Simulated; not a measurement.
# The cost of calculations on CHAlB

CHAlB (SMILES [B]1=[C][AlH]1) has 4 atoms, and is taken here as neutral and with spin multiplicity 2. A geometry optimisation at the PBE0/def2-TZVP level (105 basis functions) took 14 s, on 1 thread of an Intel Xeon 6975P-C (Granite Rapids). Every run below took under a minute.

Neighbour distances: Al–C 1.91 Å, Al–B 2.04 Å, B–C 1.41 Å, Al–H 1.61 Å. Single points, computed with an electronic-structure code. Settings: unrestricted. Hardware for each run: 2 threads of an Arm Neoverse V2.

| Method | Basis | Energy (hartree) | Wall time | Notes |
| --- | --- | --- | --- | --- |
| r²SCAN-D4 | def2-SVP (51 functions) | −305.61196 | 1.1 s | no search from other starts |
| HF | STO-3G (20 functions) | −301.12244 | 0.10 s |  |

No ratio is drawn from the two times, since the runs differ in settings. ⟨S²⟩ of the unrestricted determinant reaches 0.93, against 0.75 for a pure spin state.

Neighbour distances at the start: Al–C 1.91 Å, Al–B 2.05 Å, B–C 1.41 Å, Al–H 1.61 Å. Geometry optimisation, computed with an electronic-structure code. Settings: def2-TZVP (105 functions); unrestricted. PBE0 took 14 s on 1 thread of an Intel Xeon 6975P-C (Granite Rapids). Result: energy −305.63212 hartree, dipole 3.17 D.

The PBE0/def2-TZVP run was launched with `dft run in.yaml --threads 1 --pin off --events-out ev --progress --plain --max-ram 2176MiB`.

Each time is the wall time of a single run on a host shared with other jobs, which makes it rough. The program was a development build of December 2026, and later builds may differ in speed. Unless noted, its times include a search for a lower state from other starts. The results hold for the settings shown, and need not be converged.
